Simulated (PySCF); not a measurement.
# Timings for C6H7NS: OPBE and PBE0

C6H7NS (SMILES N#CC1C=CSCC1) has 15 atoms, and is taken here as neutral and with spin multiplicity 1. A TDDFT calculation at the PBE0/def2-SVPD level (223 basis functions) needed 32 s in PySCF, on 1 thread of an Arm Neoverse V2. Every run below took under a minute.

Neighbour distances: C–S 1.74 to 1.82 Å, C–N 1.14 Å, C–C 1.33 to 1.54 Å, C–H 1.08 to 1.10 Å. TDDFT calculations with polarisability, computed with PySCF 2.14.0 (with in-house routines). Settings: def2-SVPD (223 functions); density fitting.
- OPBE (3 singlets and 2 triplets): 47 s on 1 thread of an Arm Neoverse V1; lowest singlet excitation 4.75 eV, HOMO–LUMO gap 4.16 eV
- PBE0 (6 singlets and 2 triplets): 32 s on 1 thread of an Arm Neoverse V2; lowest singlet excitation 5.16 eV, HOMO–LUMO gap 6.06 eV

No cost ratio is given, since the runs differ in hardware and settings.

Times are wall-clock times, each measured once on a host shared with other jobs, which makes it rough. The results hold for the settings shown, and need not be converged.
